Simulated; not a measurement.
# Timings for CH3BiCl2O: PBE, CCSD(T) and more

CH3BiCl2O (SMILES C[O][Bi]([Cl])[Cl]) has 8 atoms, and is taken here as neutral and with spin multiplicity 3, which need not be its ground state. A run at the CCSD(T)/def2-SVP level (105 basis functions) finished in 34 s, on 2 threads of an Intel Xeon 6975P-C (Granite Rapids). Every run below took under five minutes.

Neighbour distances: Bi–Cl 2.53 to 2.81 Å, Bi–O 2.23 Å, C–O 1.41 Å, C–H 1.10 to 1.11 Å. Single points, computed with an electronic-structure code. Settings: unrestricted; core potential. Each one ran with 2 threads of an Intel Xeon 6975P-C (Granite Rapids).

| Method | Basis | Energy (hartree) | Correlation energy (hartree) | Dipole (D) | Wall time | Notes |
| --- | --- | --- | --- | --- | --- | --- |
| PBE0 | def2-TZVPD (252 functions) | −1249.81347 | – | 1.13 | 13 s | also forces |
| MP2 | def2-TZVPP (238 functions) | −1248.28145 | −1.17805 | – | 18 s | 16 frozen orbitals |
| CCSD(T) | def2-SVP (105 functions) | −1247.39019 | −0.75210 | – | 34 s | 16 frozen orbitals |

No ratio to PBE0/def2-TZVPD is drawn for MP2/def2-TZVPP or CCSD(T)/def2-SVP, since the runs differ in settings.

Another geometry was used too. Neighbour distances: Bi–Cl 2.44 Å, Bi–O 2.03 Å, C–O 1.41 Å, C–H 1.09 to 1.10 Å. Single points, run with an electronic-structure code. Settings: def2-SVP (105 functions); unrestricted; core potential. Each run used 1 thread of an Arm Neoverse V1.

| Method | Energy (hartree) | Wall time |
| --- | --- | --- |
| PBE | −1249.21574 | 2.1 min |
| HF | −1246.54633 | 1.9 min |

No cost ratio is given, because of searches for a lower state.

The CCSD(T)/def2-SVP run was launched with `dft run input.yaml --threads 2 --pin off --max-ram 4350MiB --events-out events.jsonl --progress --plain --runs-dir runs`.

Times are wall-clock times, each measured once on a shared host, where other jobs can slow it. The times of the program are those of a development build of December 2026. Unless noted, its times include a search for a lower state from other starts. The results hold for the settings shown, and need not be converged.
